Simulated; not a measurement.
# How long does r²SCAN take for Ba8Zr3Sn5O24?

The system is a periodic cell of composition Ba8Zr3Sn5O24. A run at the r²SCAN level (40 atoms, 1×1×1 shifted k mesh) finished in 17 s, on 7 threads of an Arm Neoverse V2.

Starting cell: 40 atoms, edges of 8.289 Å, angles of 90°, 14.24 Å³ per atom. Relaxation of the atoms and part of the cell, computed with an electronic-structure code. Further output: populations. Settings: plane waves to 420 eV with PAW; a 1×1×1 shifted k mesh; no spin polarisation; symmetry off. PBEsol took 19 s on 7 threads of an Arm Neoverse V2. Result: relaxed volume 14.23 Å³/atom, gap 3.48 eV.

Another cell: 40 atoms, edges of 8.287 Å, angles of 90°, 14.23 Å³ per atom. Single point with forces, populations and analysis of states, computed with an electronic-structure code. Settings: plane waves to 500 eV with PAW; a 1×1×1 shifted k mesh; no spin polarisation; symmetry off. r²SCAN took 17 s on 7 threads of an Arm Neoverse V2. Result: gap 4.20 eV, largest force 0.244 eV/Å.

The r²SCAN run was launched with `dft run in.yaml --threads 7 --pin off --max-ram 13300MiB --runs-dir r --events-out ev --progress --plain`.

Each time is the wall time of a single run on a host shared with other jobs, which makes it rough. The program was a development build of December 2026, and later builds may differ in speed. Gaps are read on the k mesh, which can miss the band edges. The 1×1×1 mesh is coarse, and a denser one would cost more. Results belong to these settings; their convergence is not shown here.
